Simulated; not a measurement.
# How long does CCSD(T) take for BGe2SiH9?

BGe2SiH9 (SMILES B[SiH]([GeH3])[GeH3]) has 13 atoms, and is taken here as neutral and with spin multiplicity 1. A run at the CCSD(T)/def2-SVP level (141 basis functions) finished in 84 s, on 2 threads of an AMD EPYC (Zen 3). Every run below took under five minutes.

Neighbour distances include: Ge–Si 2.40 to 2.42 Å, B–Si 1.99 Å, Ge–H 1.55 Å, Si–H 1.51 Å. Single points, run with an electronic-structure code. Each run used 2 threads of an AMD EPYC (Zen 3).

| Method | Basis | Energy (hartree) | Correlation energy (hartree) | Wall time | Notes |
| --- | --- | --- | --- | --- | --- |
| MP2 | def2-TZVPP (295 functions) | −4470.32794 | −0.75610 | 34 s | 24 frozen orbitals |
| CCSD(T) | def2-SVP (141 functions) | −4469.64831 | −0.73417 | 84 s | 24 frozen orbitals |

No cost ratio is given, since the runs differ in settings.

Another geometry was used too. Neighbour distances include: Ge–Si 2.36 to 2.37 Å, B–Si 1.95 Å, Ge–H 1.50 Å, Si–H 1.48 Å. Single point, run with an electronic-structure code. Settings: def2-SVP (141 functions); no search from other starts. r²SCAN-D4 took 7.2 s on 2 threads of an AMD EPYC (Zen 3). Result: energy −4473.01491 hartree, HOMO–LUMO gap 3.79 eV.

The CCSD(T)/def2-SVP run was launched with `dft run input.yaml --threads 2 --pin off --max-ram 5220MiB --events-out events.jsonl --progress --plain --runs-dir runs`.

Times are wall-clock times, each measured once on a host shared with other jobs, which makes it rough. The times of the program are those of a development build of December 2026. Unless noted, its times include a search for a lower state from other starts. The results hold for the settings shown, and need not be converged.
